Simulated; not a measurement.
# What PBE and CCSD(T) cost for Si4H11OCl

Si4H11OCl has 17 atoms, and is taken here as neutral and with spin multiplicity 1. A run at the CCSD(T)/def2-TZVPP level (395 basis functions) took 7.5 s, on one NVIDIA H100 GPU and 4 threads of an AMD EPYC 7R13 (Zen 3). Every run below took under ten seconds.

Neighbour distances include: Si–Cl 2.08 Å, Si–Si 2.34 to 2.35 Å, Si–O 1.65 Å, Si–H 1.48 to 1.49 Å. No bond of normal length joins Si3H7OCl and SiH4, which come within 3.03 Å. The geometry need not be a minimum. Single points, run with an electronic-structure code.

| Method | Basis | Energy (hartree) | Correlation energy (hartree) | HOMO–LUMO gap (eV) | Wall time | Hardware | Notes |
| --- | --- | --- | --- | --- | --- | --- | --- |
| BLYP-D4 | def2-TZVPP (395 functions) | −1700.15139 | – | – | 2.4 s | 1 × NVIDIA H100 + 4 threads, AMD EPYC 7R13 (Zen 3) |  |
| PBE-D4 | def2-TZVPP (395 functions) | −1699.29215 | – | – | 2.5 s | 1 × NVIDIA H100 + 4 threads, AMD EPYC 7R13 (Zen 3) |  |
| B97M-V | def2-TZVPP (395 functions) | −1699.73511 | – | – | 3.2 s | 1 × NVIDIA H100 + 4 threads, AMD EPYC 7R13 (Zen 3) |  |
| r²SCAN-D4 | def2-TZVPP (395 functions) | −1699.99555 | – | – | 3.1 s | 1 × NVIDIA H100 + 4 threads, AMD EPYC 7R13 (Zen 3) |  |
| HF | STO-3G (61 functions) | −1677.31062 | – | – | 0.35 s | 4 threads, AMD EPYC 7R13 (Zen 3) |  |
| B3LYP-D4 | def2-TZVPP (395 functions) | −1700.30879 | – | – | 2.1 s | 1 × NVIDIA H100 + 4 threads, AMD EPYC 7R13 (Zen 3) |  |
| PBE0-D4 | def2-TZVPP (395 functions) | −1699.45352 | – | 6.73 | 4.3 s | 1 × NVIDIA H100 + 4 threads, AMD EPYC 7R13 (Zen 3) |  |
| ωB97M-V | def2-TZVPP (395 functions) | −1700.00653 | – | – | 3.5 s | 1 × NVIDIA H100 + 4 threads, AMD EPYC 7R13 (Zen 3) |  |
| PBE-QIDH | def2-TZVPP (395 functions) | −1699.00779 | – | – | 3.8 s | 1 × NVIDIA H100 + 4 threads, AMD EPYC 7R13 (Zen 3) | 26 frozen orbitals |
| MP2 | def2-QZVPP (737 functions) | −1697.75172 | −1.02857 | – | 4.8 s | 1 × NVIDIA H100 + 4 threads, AMD EPYC 7R13 (Zen 3) | 26 frozen orbitals |
| RPA@PBE | def2-TZVPP (395 functions) | −1698.30556 | −1.73115 | – | 4.2 s | 1 × NVIDIA H100 + 4 threads, AMD EPYC 7R13 (Zen 3) | 26 frozen orbitals |
| CCSD(T) | def2-TZVPP (395 functions) | −1697.75996 | −1.08932 | – | 7.5 s | 1 × NVIDIA H100 + 4 threads, AMD EPYC 7R13 (Zen 3) | 26 frozen orbitals |

No ratio to PBE-D4/def2-TZVPP is drawn for the higher levels, because of different settings or a GPU on a shared host.

The CCSD(T)/def2-TZVPP run was launched with `dft run in.yaml --threads 4 --pin off --events-out ev --progress --plain --max-ram 66560MiB --backend cuda --devices 0, --max-vram 37GiB`.

Each time is the wall time of a single run on a host shared with other jobs, which makes it rough. Other jobs may have used the GPU too. The times of the program are those of a development build of December 2026. Unless noted, its times include a search for a lower state from other starts. Results belong to these settings; their convergence is not shown here.
